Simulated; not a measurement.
# The cost of calculations on C3H5B

C3H5B has 9 atoms, and is taken here as neutral and with spin multiplicity 1. A run at the CCSD(T)/def2-TZVPP level (194 basis functions) needed 47 s, on 2 threads of an Arm Neoverse V1. Every run below took under a minute.

Neighbour distances: C–C 1.40 to 1.57 Å, B–C 1.54 to 1.95 Å, C–H 1.08 to 1.10 Å, B–H 1.19 Å. Single points, computed with an electronic-structure code. Settings: def2-TZVPP (194 functions). Each run used 2 threads of an Arm Neoverse V1.
- PBE-D4: 2.0 s; energy −141.84575 hartree
- r²SCAN-D4: 3.8 s; energy −141.95304 hartree
- B3LYP-D4: 2.8 s; energy −142.06032 hartree
- PBE0-D4: 2.7 s; energy −141.86472 hartree, HOMO–LUMO gap 4.84 eV
- ωB97M-V: 8.5 s; energy −141.97382 hartree
- CCSD(T) (4 frozen orbitals): 47 s; energy −141.70853 hartree, correlation energy −0.64228 hartree

With matching settings and hardware, r²SCAN-D4 took about 1.9 times as long as PBE-D4, ωB97M-V about 4.2 times and CCSD(T) about 23 times.

The CCSD(T) run was launched with `dft run in.yaml --threads 2 --pin off --events-out ev --progress --plain --max-ram 4352MiB`.

Each time is the wall time of a single run on a host shared with other jobs, which makes it rough. The program was a development build of December 2026, and later builds may differ in speed. Unless noted, its times include a search for a lower state from other starts. The results hold for the settings shown, and need not be converged.
